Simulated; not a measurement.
Timings for SnSi2H4F: HF and r²SCAN

SnSi2H4F has 8 atoms, and is taken here with a charge of +1 and with spin multiplicity 1. A run at the r²SCAN-D4/def2-SVP level (96 basis functions) finished in 6.3 s, on 1 thread of an Arm Neoverse N1.

Neighbour distances: Sn–Si 2.62 Å, Si–F 1.69 Å, Si–H 1.45 to 1.57 Å. No bond of normal length joins SiH3F and SnSiH, which come within 2.62 Å. Single points, computed with an electronic-structure code. Each run used 1 thread of an Arm Neoverse N1.

Method     Basis                    Energy (hartree)  HOMO–LUMO gap (eV)  Wall time  Notes
r²SCAN-D4  def2-SVP (96 functions)  −894.95291        0.70                6.3 s      no search from other starts; core potential
HF         STO-3G (54 functions)    −6634.64093       –                   1.8 s

No ratio is drawn from the two times, since the runs differ in settings.

The r²SCAN-D4/def2-SVP run was launched with:
    dft run input.yaml --threads 1 --pin off --max-ram 2610MiB --events-out events.jsonl --progress --plain --runs-dir runs

Times are wall-clock times, each measured once on a shared host, where other jobs can slow it. The times of the program are those of a development build of December 2026. Unless noted, its times include a search for a lower state from other starts. The results hold for the settings shown, and need not be converged.
